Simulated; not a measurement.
MoCl4F2: results and run times by method

MoCl4F2 (SMILES [F][Mo]([F])([Cl])([Cl])([Cl])[Cl]) has 7 atoms, and is taken here as neutral and with spin multiplicity 1. A run at the CCSD(T)/def2-SVP level (131 basis functions) finished in 18 s, on 4 threads of an Intel Xeon 6975P-C (Granite Rapids).

Neighbour distances: Mo–Cl 2.26 to 2.27 Å, Mo–F 1.84 Å. Single points, computed with an electronic-structure code. Settings: core potential. Each one ran with 4 threads of an Intel Xeon 6975P-C (Granite Rapids).

Method        Basis                       Energy (hartree)  Correlation energy (hartree)  HOMO–LUMO gap (eV)  Dipole (D)  Wall time  Notes
BLYP-D4       def2-TZVPP (286 functions)  −2109.06480       –                             1.97                –           3.0 s
revPBE-D4     def2-TZVPP (286 functions)  −2108.75555       –                             2.03                –           2.4 s
B97M-V        def2-TZVPP (286 functions)  −2108.52460       –                             2.28                –           6.5 s
r²SCAN-D4     def2-TZVPP (286 functions)  −2108.92014       –                             2.22                1.19        6.0 s      also forces
CAM-B3LYP-D4  def2-TZVPP (286 functions)  −2108.99746       –                             5.94                –           6.0 s
HSE06-D4      def2-TZVPP (286 functions)  −2108.20299       –                             2.99                –           6.0 s
PBE0-D4       def2-TZVPP (286 functions)  −2108.24140       –                             3.75                –           5.0 s
B2PLYP        def2-TZVPP (286 functions)  −2108.34275       –                             –                   –           8.5 s      22 frozen orbitals
MP2           def2-TZVPP (286 functions)  −2106.52309       −1.91009                      –                   –           12 s       22 frozen orbitals
RPA@PBE       def2-TZVPP (286 functions)  −2107.31677       −2.84489                      –                   –           10 s       22 frozen orbitals
CCSD(T)       def2-SVP (131 functions)    −2105.11335       −1.43177                      –                   –           18 s       22 frozen orbitals

At the same numerical settings on the same kind of machine, B2PLYP/def2-TZVPP took about 2.9 times as long as BLYP-D4/def2-TZVPP, MP2/def2-TZVPP about 4.1 times and RPA@PBE/def2-TZVPP about 3.4 times. No ratio to BLYP-D4/def2-TZVPP is drawn for r²SCAN-D4/def2-TZVPP or CCSD(T)/def2-SVP, since the runs differ in settings.

The CCSD(T)/def2-SVP run was launched with:
    dft run in.yaml --threads 4 --pin off --events-out ev --progress --plain --max-ram 11315MiB

Each time is the wall time of a single run on a host shared with other jobs, which makes it rough. The program was a development build of December 2026, and later builds may differ in speed. Unless noted, its times include a search for a lower state from other starts. Results belong to these settings; their convergence is not shown here.
